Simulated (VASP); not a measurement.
# How long does r²SCAN take for Nb2MoN3?

The system is a crystal of composition Nb2MoN3. A run at the r²SCAN level (12 atoms, 12×12×2 k mesh) needed 21 min in VASP, with 1 MPI rank on an Intel Xeon.

Cell: 12 atoms, space group P6_3/mmc, edges of 2.916, 2.916 and 17.262 Å, angles of 90°, 90° and 120°, 10.59 Å³ per atom. Single points with forces and stress, computed with VASP 6.6.1. Settings: a 12×12×2 k mesh; no spin polarisation.

| Method | Basis | Gap (eV) | Pressure (GPa) | Largest force (eV/Å) | Wall time | Hardware | Notes |
| --- | --- | --- | --- | --- | --- | --- | --- |
| PBE | PAW (Mo_sv, N, Nb_sv), 600 eV | none | −0.3 | 0.043 | 7.8 min | 1 MPI rank, AMD EPYC (Zen 5) |  |
| r²SCAN | PAW (Mo_sv, N, Nb_sv), 660 eV | none | −2.5 | 0.046 | 21 min | 1 MPI rank, Intel Xeon | also fields on a grid |

No ratio is drawn from the two times, since the runs differ in hardware and settings. The time of r²SCAN includes a first step with PBE, which took 6.7 min.

Each step of the r²SCAN run was launched with `mpirun -np 1 vasp_std > vasp.out`.

Each time is the wall time of a single run on a host shared with other jobs, which makes it rough. The results hold for the settings shown, and need not be converged.
